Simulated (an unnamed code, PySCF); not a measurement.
# C4H5NO2: results and run times by method

C4H5NO2 (SMILES Cc1cc(O)on1) has 12 atoms, and is taken here as neutral and with spin multiplicity 1. A run at the CCSD(T)/def2-SVP level (123 basis functions) needed 50 s in the unnamed code, on 2 threads of an Intel Xeon at 2.5 GHz (Skylake/Cascade Lake).

Neighbour distances include: N–O 1.41 Å, C–O 1.34 Å, C–N 1.33 Å, C–C 1.38 to 1.50 Å. Single points, computed with the unnamed code. Each one ran with 2 threads of an Intel Xeon at 2.5 GHz (Skylake/Cascade Lake).
- MP2 (def2-TZVPP, 287 functions; 7 frozen orbitals): 26 s; energy −359.94505 hartree, correlation energy −1.31092 hartree
- CCSD(T) (def2-SVP, 123 functions; 7 frozen orbitals): 50 s; energy −359.34830 hartree, correlation energy −1.13605 hartree

No ratio is drawn from the two times, since the runs differ in settings.

Another geometry was used too. Neighbour distances include: N–O 1.36 Å, C–O 1.33 to 1.34 Å, C–N 1.31 Å, C–C 1.37 to 1.48 Å. NMR calculation with field gradients and fields on a grid, computed with PySCF 2.14.0 (with in-house routines). Settings: pcSseg-1 (144 functions); density fitting; PBE0. Result: mean C shielding 75.4 ppm, mean H shielding 28.26 ppm, HOMO–LUMO gap 7.28 eV.

Another geometry was used too. Neighbour distances include: N–O 1.36 Å, C–O 1.33 to 1.34 Å, C–N 1.31 Å, C–C 1.37 to 1.49 Å. Single point, run with the unnamed code. Settings: def2-SVP (123 functions); no search from other starts. r²SCAN-D4 took 3.9 s on 2 threads of an Intel Xeon at 2.5 GHz (Skylake/Cascade Lake). Result: energy −360.11813 hartree, HOMO–LUMO gap 5.34 eV.

The CCSD(T)/def2-SVP run was launched with `dft run input.yaml --threads 2 --pin off --max-ram 5220MiB --events-out events.jsonl --progress --plain --runs-dir runs`.

Each time is the wall time of a single run on a host shared with other jobs, which makes it rough. The times of the unnamed code are those of a development build of December 2026. Unless noted, its times include a search for a lower state from other starts. Results belong to these settings; their convergence is not shown here.
